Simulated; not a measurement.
# The cost of calculations on C8H4N2

C8H4N2 (SMILES C#Cc1cccnc1C#N) has 14 atoms, and is taken here as neutral and with spin multiplicity 1. A run at the r²SCAN-D4/def2-SVP level (160 basis functions) needed 6.9 s, on 2 threads of an Intel Xeon at 2.5 GHz (Skylake/Cascade Lake). Every run below took under ten seconds.

Neighbour distances: C–N 1.15 to 1.33 Å, C–C 1.20 to 1.42 Å, C–H 1.05 to 1.08 Å. Single points, run with an electronic-structure code. Each run used 2 threads of an Intel Xeon at 2.5 GHz (Skylake/Cascade Lake).

| Method | Basis | Energy (hartree) | HOMO–LUMO gap (eV) | Wall time | Notes |
| --- | --- | --- | --- | --- | --- |
| r²SCAN-D4 | def2-SVP (160 functions) | −416.11688 | 3.99 | 6.9 s | no search from other starts |
| HF | STO-3G (54 functions) | −408.90883 | – | 1.2 s |  |

No ratio is drawn from the two times, since the runs differ in settings.

The r²SCAN-D4/def2-SVP run was launched with `dft run input.yaml --threads 2 --pin off --max-ram 5220MiB --events-out events.jsonl --progress --plain --runs-dir runs`.

Each time is the wall time of a single run on a host shared with other jobs, which makes it rough. The times of the program are those of a development build of December 2026. Unless noted, its times include a search for a lower state from other starts. Results belong to these settings; their convergence is not shown here.
